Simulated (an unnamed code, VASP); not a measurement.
# The cost of calculations on Ga16As15

The system is a supercell of composition Ga16As15. A run at the r²SCANh level (31 atoms, 1×1×1 k mesh) took 3.1 h in VASP, on one NVIDIA H100 GPU and 4 MPI ranks on an AMD EPYC 7R13 (Zen 3).

Cell: 31 atoms, edges of 9.812 Å, angles of 109.5°, 23.46 Å³ per atom. Single points with forces, stress and populations, computed with VASP 6.6.1. Settings: a 1×1×1 k mesh; spin-polarised; total moment held.

| Method | Basis | Pressure (GPa) | Largest force (eV/Å) | Net moment (μB) | Wall time | Hardware | Notes |
| --- | --- | --- | --- | --- | --- | --- | --- |
| PBE | PAW (As, Ga_d), 400 eV | 2.6 | 0.016 | 1.00 | 4.7 min | 1 MPI rank, Intel Xeon |  |
| r²SCANh | PAW (As, Ga_d), 440 eV | −1.6 | 0.520 | 1.00 | 3.1 h | 1 × NVIDIA H100 + 4 MPI ranks, AMD EPYC 7R13 (Zen 3) | PRECFOCK = Fast |

No ratio is drawn from the two times, since the runs differ in hardware and settings. The time of r²SCANh includes a first step with PBE, which took 4.5 min. A busy host probably lengthened the run of r²SCANh.

Cell: 31 atoms, edges of 9.812 Å, angles of 109.5°, 23.46 Å³ per atom. Its atoms' positions may differ from those above. Single points with forces, computed with the unnamed code. Settings: a 1×1×1 shifted k mesh; spin-polarised; total moment held. Each one ran with one NVIDIA H100 GPU and 2 threads of an AMD EPYC 7R13 (Zen 3).

| Method | Basis | Gap (eV) | Largest force (eV/Å) | Net moment (μB) |
| --- | --- | --- | --- | --- |
| PBE | PAW (an earlier set), 550 eV | 0.18 | 0.012 | 1.00 |
| r²SCAN | PAW (an earlier set), 500 eV | 0.40 | 0.234 | 1.00 |

Each step of the r²SCANh run was launched with `mpirun -np 4 vasp_gam > vasp.out`.

Times are wall-clock times, each measured once on a host shared with other jobs, which makes it rough. Other jobs may have used the GPU too. The unnamed code was a development build of December 2026. Gaps lie between the cell's highest filled and lowest empty level on the k mesh. The 1×1×1 mesh is coarse, and a denser one would cost more. The results hold for the settings shown, and need not be converged.
